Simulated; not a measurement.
# How long does CCSD(T) take for CH4OSn?

CH4OSn has 7 atoms, and is taken here as neutral and with spin multiplicity 1. A run at the CCSD(T)/def2-TZVPP level (168 basis functions) finished in 42 s, on 2 threads of an Arm Neoverse V2. Every run below took under a minute.

Neighbour distances include: Sn–C 2.07 Å, C–O 1.33 Å, Sn–H 1.72 Å, O–H 0.96 Å. Single points, run with an electronic-structure code. Settings: def2-TZVPP (168 functions); core potential. Hardware for each run: 2 threads of an Arm Neoverse V2.

| Method | Energy (hartree) | Correlation energy (hartree) | HOMO–LUMO gap (eV) | Wall time | Notes |
| --- | --- | --- | --- | --- | --- |
| PBE-D4 | −329.86409 | – | – | 1.3 s |  |
| r²SCAN-D4 | −330.01245 | – | – | 3.0 s |  |
| B3LYP-D4 | −330.07812 | – | – | 1.9 s |  |
| PBE0-D4 | −329.86789 | – | 3.52 | 1.9 s |  |
| ωB97M-V | −329.88690 | – | – | 6.5 s |  |
| CCSD(T) | −329.13271 | −0.78524 | – | 42 s | 6 frozen orbitals |

At the same numerical settings on the same kind of machine, r²SCAN-D4 took about 2.3 times as long as PBE-D4, ωB97M-V about 5.0 times and CCSD(T) about 32 times.

The CCSD(T) run was launched with `dft run in.yaml --threads 2 --pin off --events-out ev --progress --plain --max-ram 4352MiB`.

Times are wall-clock times, each measured once on a shared host, where other jobs can slow it. The times of the program are those of a development build of December 2026. Unless noted, its times include a search for a lower state from other starts. The results hold for the settings shown, and need not be converged.
